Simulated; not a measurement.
# CH5AlBO: results and run times by method

CH5AlBO has 9 atoms, and is taken here with a charge of +1 and with spin multiplicity 1. A run at the CCSD(T)/def2-TZVPP level (205 basis functions) needed 68 s, on 2 threads of an Intel Xeon Platinum 8259CL (Cascade Lake). Every run below took under five minutes.

Neighbour distances include: Al–O 1.88 Å, Al–B 2.13 Å, C–O 1.50 Å, B–C 1.56 Å. Single points, computed with an electronic-structure code. Settings: def2-TZVPP (205 functions). Each one ran with 2 threads of an Intel Xeon Platinum 8259CL (Cascade Lake).

| Method | Energy (hartree) | Correlation energy (hartree) | HOMO–LUMO gap (eV) | Wall time | Notes |
| --- | --- | --- | --- | --- | --- |
| PBE-D4 | −383.07132 | – | – | 3.9 s |  |
| r²SCAN-D4 | −383.27753 | – | – | 6.0 s |  |
| B3LYP-D4 | −383.42675 | – | – | 5.5 s |  |
| PBE0-D4 | −383.10896 | – | 4.93 | 5.5 s |  |
| ωB97M-V | −383.31168 | – | – | 14 s |  |
| CCSD(T) | −382.66413 | −0.61606 | – | 68 s | 8 frozen orbitals |

On like hardware and at like settings, r²SCAN-D4 took about 1.5 times as long as PBE-D4, ωB97M-V about 3.5 times and CCSD(T) about 17 times.

The CCSD(T) run was launched with `dft run in.yaml --threads 2 --pin off --events-out ev --progress --plain --max-ram 4352MiB`.

Times are wall-clock times, each measured once on a host shared with other jobs, which makes it rough. The times of the program are those of a development build of December 2026. Unless noted, its times include a search for a lower state from other starts. Results belong to these settings; their convergence is not shown here.
